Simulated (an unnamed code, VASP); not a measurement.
# GeBi2O4 at 2 levels of theory: results, times and hardware

The system is a crystal of composition GeBi2O4. A relaxation of cell and atoms at the r²SCAN+rVV10 level (7 atoms, 6×6×4 k mesh) needed 54 s in the unnamed code, on 4 threads of an Arm Neoverse V1.

Starting cell: 7 atoms, space group P-42m, edges of 4.966, 4.966 and 5.341 Å, angles of 90°, 18.82 Å³ per atom. Relaxation of cell and atoms, run with the unnamed code. Further output: fields on a grid. Settings: plane waves to 500 eV with PAW; a 6×6×4 k mesh; no spin polarisation. r²SCAN+rVV10 took 54 s on 4 threads of an Arm Neoverse V1. Result: relaxed volume 18.67 Å³/atom, no gap.

The cell is the same as at the start above. Single point with forces, stress and fields on a grid, computed with VASP 6.6.1. Settings: plane waves to 520 eV with PAW (Bi_d, Ge_d, O); a 4×4×4 k mesh; no spin polarisation; PBEsol with 1 MPI rank on an Intel Xeon Platinum 8259CL (Cascade Lake). Result: no gap, pressure 0.0 GPa.

The r²SCAN+rVV10 run was launched with `dft run input.yaml --threads 4 --pin off --max-ram 4608MiB --backend cpu --events-out ev --progress --plain --runs-dir out`.

Times are wall-clock times, each measured once on a host shared with other jobs, which makes it rough. The times of the unnamed code are those of a development build of December 2026. Results belong to these settings; their convergence is not shown here.
